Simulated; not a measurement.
# CH5ClFSi2: results and run times by method

CH5ClFSi2 (SMILES C[SiH2][Si+](F)Cl) has 10 atoms, and is taken here with a charge of +1 and with spin multiplicity 1. A run at the r²SCAN-D4/def2-SVP level (107 basis functions) needed 1.1 s, on 2 threads of an Intel Xeon 6975P-C (Granite Rapids). Every run below took under ten seconds.

Neighbour distances include: Si–Cl 1.95 Å, Si–Si 2.40 Å, Si–F 1.59 Å, Si–C 1.89 Å. Single points, run with an electronic-structure code. Each run used 2 threads of an Intel Xeon 6975P-C (Granite Rapids).

| Method | Basis | Energy (hartree) | HOMO–LUMO gap (eV) | Wall time | Notes |
| --- | --- | --- | --- | --- | --- |
| r²SCAN-D4 | def2-SVP (107 functions) | −1179.35388 | 4.47 | 1.1 s | no search from other starts |
| HF | STO-3G (42 functions) | −1164.02347 | – | 0.16 s |  |

No ratio is drawn from the two times, since the runs differ in settings.

The r²SCAN-D4/def2-SVP run was launched with `dft run input.yaml --threads 2 --pin off --max-ram 4350MiB --events-out events.jsonl --progress --plain --runs-dir runs`.

Times are wall-clock times, each measured once on a shared host, where other jobs can slow it. The times of the program are those of a development build of December 2026. Unless noted, its times include a search for a lower state from other starts. The results hold for the settings shown, and need not be converged.
